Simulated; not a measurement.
# WH4Cl2: results and run times by method

WH4Cl2 has 7 atoms, and is taken here as neutral and with spin multiplicity 1. A geometry optimisation at the BHLYP/def2-SVP level (88 basis functions) finished in 49 s, on 1 thread of an Arm Neoverse V2. Every run below took under a minute.

Neighbour distances at the start: W–Cl 2.39 Å, W–H 1.72 Å. Geometry optimisations, run with an electronic-structure code. Settings: def2-SVP (88 functions); core potential.
- PBE-D4: 20 s on 2 threads of an Arm Neoverse V2; energy −989.28936 hartree, dipole 1.28 D
- HF: 16 s on 1 thread of an Arm Neoverse V1; energy −987.38992 hartree, dipole 0.42 D
- BHLYP: 49 s on 1 thread of an Arm Neoverse V2; energy −989.46008 hartree, dipole 0.88 D

No ratio to PBE-D4 is drawn for BHLYP, since the runs differ in hardware.

The BHLYP run was launched with `dft run input.yaml --threads 1 --pin off --max-ram 2048MiB --backend cpu --events-out ev --progress --plain --runs-dir out`.

Times are wall-clock times, each measured once on a host shared with other jobs, which makes it rough. The program was a development build of December 2026, and later builds may differ in speed. Unless noted, its times include a search for a lower state from other starts. Results belong to these settings; their convergence is not shown here.
